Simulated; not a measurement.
# What HF and r²SCAN cost for GeSiPH5O

GeSiPH5O has 9 atoms, and is taken here as neutral and with spin multiplicity 1. A run at the r²SCAN-D4/def2-SVP level (107 basis functions) finished in 2.0 s, on 2 threads of an AMD EPYC 7R43 (Zen 3). Every run below took under ten seconds.

Neighbour distances include: Ge–P 2.37 Å, Ge–O 2.32 Å, Si–O 1.52 Å, Ge–H 1.64 Å. Single points, run with an electronic-structure code. Hardware for each run: 2 threads of an AMD EPYC 7R43 (Zen 3).
- r²SCAN-D4 (def2-SVP, 107 functions; no search from other starts): 2.0 s; energy −2785.43316 hartree, HOMO–LUMO gap 2.19 eV
- HF (STO-3G, 46 functions): 0.34 s; energy −2750.89191 hartree

No cost ratio is given, since the runs differ in settings.

The r²SCAN-D4/def2-SVP run was launched with `dft run input.yaml --threads 2 --pin off --max-ram 4350MiB --events-out events.jsonl --progress --plain --runs-dir runs`.

Times are wall-clock times, each measured once on a host shared with other jobs, which makes it rough. The times of the program are those of a development build of December 2026. Unless noted, its times include a search for a lower state from other starts. Results belong to these settings; their convergence is not shown here.
